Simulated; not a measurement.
# The cost of calculations on RbKI2

The system is a crystal of composition RbKI2. A relaxation of cell and atoms at the r²SCAN+rVV10 level (8 atoms, 4×4×4 k mesh) finished in 2.2 min, on 2 threads of an AMD EPYC 7R13 (Zen 3). Every run below took under five minutes.

Starting cell: 8 atoms, space group I-42d, edges of 9.765 Å, angles of 131.4°, 131.4° and 71.2°, 64.19 Å³ per atom. Relaxation of cell and atoms, computed with an electronic-structure code. Settings: plane waves to 500 eV with PAW; a 4×4×4 k mesh; no spin polarisation. r²SCAN+rVV10 took 2.2 min on 2 threads of an AMD EPYC 7R13 (Zen 3). Result: relaxed volume 64.36 Å³/atom, gap 4.28 eV.

Starting cell: 8 atoms, space group I-42d, edges of 8.911 Å, angles of 131.5°, 131.5° and 71.1°, 48.63 Å³ per atom. Relaxation of cell and atoms, computed with an electronic-structure code. Settings: plane waves to 420 eV with PAW; a 4×4×4 k mesh; no spin polarisation. PBEsol took 80 s on 2 threads of an AMD EPYC 7R13 (Zen 3). Result: relaxed volume 64.19 Å³/atom, gap 3.91 eV.

The r²SCAN+rVV10 run was launched with `dft run input.yaml --threads 2 --pin off --max-ram 29491MiB --backend cpu --events-out ev --progress --plain --runs-dir out`.

Times are wall-clock times, each measured once on a shared host, where other jobs can slow it. The times of the program are those of a development build of December 2026. Gaps are read on the k mesh, which can miss the band edges. The results hold for the settings shown, and need not be converged.
